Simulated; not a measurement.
# The cost of calculations on MgSi7O16

The system is a supercell of composition MgSi7O16. A run at the HSE06 level (24 atoms, 1×1×1 shifted k mesh) took 32 s, on 8 threads of an Arm Neoverse V1, building on an earlier run. Every run below took under a minute.

Cell: 24 atoms, edges of 8.726, 8.726 and 7.186 Å, angles of 65.7°, 65.7° and 48.6°, 15.27 Å³ per atom. Single points with forces, computed with an electronic-structure code. Settings: a 1×1×1 shifted k mesh; no spin polarisation. Hardware for each run: 8 threads of an Arm Neoverse V1.

| Method | Basis | Gap (eV) | Largest force (eV/Å) | Wall time | Notes |
| --- | --- | --- | --- | --- | --- |
| PBE | PAW (an earlier set), 550 eV | 0.07 | 0.012 | 3.7 s |  |
| r²SCAN | PAW (an earlier set), 500 eV | 0.10 | 0.392 | 6.7 s |  |
| HSE06 | PAW (an earlier set), 420 eV | 0.54 | 0.457 | 32 s | started from an earlier run; also populations and analysis of states |

No ratio to PBE is drawn for r²SCAN or HSE06, since the runs differ in settings. At one k point in this cell, the results of HSE06 may be off.

The HSE06 run was launched with `dft run input.yaml --threads 8 --pin off --max-ram 19783MiB --backend cpu --events-out ev --progress --plain --runs-dir out`.

Times are wall-clock times, each measured once on a shared host, where other jobs can slow it. The times of the program are those of a development build of December 2026. Gaps lie between the cell's highest filled and lowest empty level on the k mesh. The 1×1×1 mesh is coarse, and a denser one would cost more. Results belong to these settings; their convergence is not shown here.
